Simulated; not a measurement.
# Timings for Mo3NO9: PBE and r²SCAN

The system is a periodic cell of composition Mo3NO9. A run at the r²SCAN level (26 atoms, 3×3×3 k mesh) took 2.3 min, on 4 threads of an Intel Xeon at 2.7 GHz.

Cell: 26 atoms, space group C2/m, edges of 8.352, 8.352 and 6.386 Å, angles of 93.2°, 93.2° and 55°, 14.00 Å³ per atom. Single points with forces, stress, populations and field gradients, computed with an electronic-structure code. Settings: a 3×3×3 k mesh; spin-polarised. Hardware for each run: 4 threads of an Intel Xeon at 2.7 GHz.
- PBE (plane waves to 420 eV with PAW): 3.7 min; gap 0.14 eV, pressure 1.0 GPa, largest force 0.046 eV/Å, net moment 0.00 μB
- r²SCAN (plane waves to 500 eV with PAW): 2.3 min; gap 1.09 eV, pressure −3.4 GPa, largest force 0.776 eV/Å, net moment 6.00 μB

No cost ratio is given, since the runs differ in settings.

The r²SCAN run was launched with `dft run input.yaml --threads 4 --pin off --max-ram 8192MiB --backend cpu --events-out ev --progress --plain --runs-dir out`.

Each time is the wall time of a single run on a host shared with other jobs, which makes it rough. The times of the program are those of a development build of December 2026. With spin, its times can include a search for a lower state. Gaps are read on the k mesh, which can miss the band edges. The results hold for the settings shown, and need not be converged.
